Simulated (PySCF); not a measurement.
# The cost of calculations on NaLiClF

NaLiClF has 4 atoms, and is taken here as neutral and with spin multiplicity 1. An NMR calculation at the PBE0/pcSseg-3 level (235 basis functions) finished in 24 s in PySCF, on 1 thread of an Arm Neoverse V1.

Neighbour distances include: Na–Cl 2.56 Å, Li–Cl 2.21 Å, Na–F 2.08 Å, Na–Li 2.70 Å. TDDFT calculation with polarisability, run with PySCF 2.14.0 (with in-house routines). Settings: def2-TZVPD (138 functions); density fitting. CAM-B3LYP (6 singlets and 2 triplets) took 10 s on 1 thread of an Arm Neoverse V1. Result: lowest singlet excitation 5.73 eV, HOMO–LUMO gap 8.27 eV.

The geometry is the same as above. NMR calculation with field gradients, computed with PySCF 2.14.0 (with in-house routines). Settings: pcSseg-3 (235 functions); density fitting. PBE0 took 24 s on 1 thread of an Arm Neoverse V1. Result: HOMO–LUMO gap 6.53 eV.

Each time is the wall time of a single run on a shared host, where other jobs can slow it. Results belong to these settings; their convergence is not shown here.
